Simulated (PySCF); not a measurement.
# SiHBr4: results and run times by method

SiHBr4 (SMILES Br[SiH-](Br)(Br)Br) has 6 atoms, and is taken here with a charge of −1 and with spin multiplicity 1. An NMR calculation at the PBE0/pcSseg-1 level (193 basis functions) took 25 s in PySCF, on 1 thread of an Arm Neoverse V2. Every run below took under a minute.

Neighbour distances: Si–Br 2.33 to 2.39 Å, Si–H 1.49 Å. NMR calculation, computed with PySCF 2.14.0 (with in-house routines). Settings: pcSseg-1 (193 functions); density fitting. PBE0 took 25 s on 1 thread of an Arm Neoverse V2. Result: mean H shielding 23.37 ppm, HOMO–LUMO gap 5.85 eV.

The geometry is the same as above. Single point, run with PySCF 2.14.0 (with in-house routines). Settings: ma-def2-SVP (171 functions); density fitting; continuum solvent, dichloromethane. ωB97X-D3(BJ) took 9.2 s on 1 thread of an Arm Neoverse V2. Result: energy −10585.39522 hartree, HOMO–LUMO gap 9.89 eV.

Each time is the wall time of a single run on a shared host, where other jobs can slow it. Results belong to these settings; their convergence is not shown here.
